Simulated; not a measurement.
# The cost of calculations on C3H10AlB

C3H10AlB has 15 atoms, and is taken here as neutral and with spin multiplicity 1. A run at the r²SCAN-D4/def2-SVP level (124 basis functions) took 2.4 s, on 2 threads of an Arm Neoverse V2. Every run below took under ten seconds.

Neighbour distances include: Al–C 2.07 Å, Al–B 2.30 Å, C–C 1.53 Å, B–C 1.51 Å. Single points, run with an electronic-structure code. Hardware for each run: 2 threads of an Arm Neoverse V2.
- r²SCAN-D4 (def2-SVP, 124 functions; no search from other starts): 2.4 s; energy −387.26536 hartree
- HF (STO-3G, 39 functions): 0.18 s; energy −381.40902 hartree

No ratio is drawn from the two times, since the runs differ in settings.

The r²SCAN-D4/def2-SVP run was launched with `dft run input.yaml --threads 2 --pin off --max-ram 4350MiB --events-out events.jsonl --progress --plain --runs-dir runs`.

Each time is the wall time of a single run on a shared host, where other jobs can slow it. The program was a development build of December 2026, and later builds may differ in speed. Unless noted, its times include a search for a lower state from other starts. The results hold for the settings shown, and need not be converged.
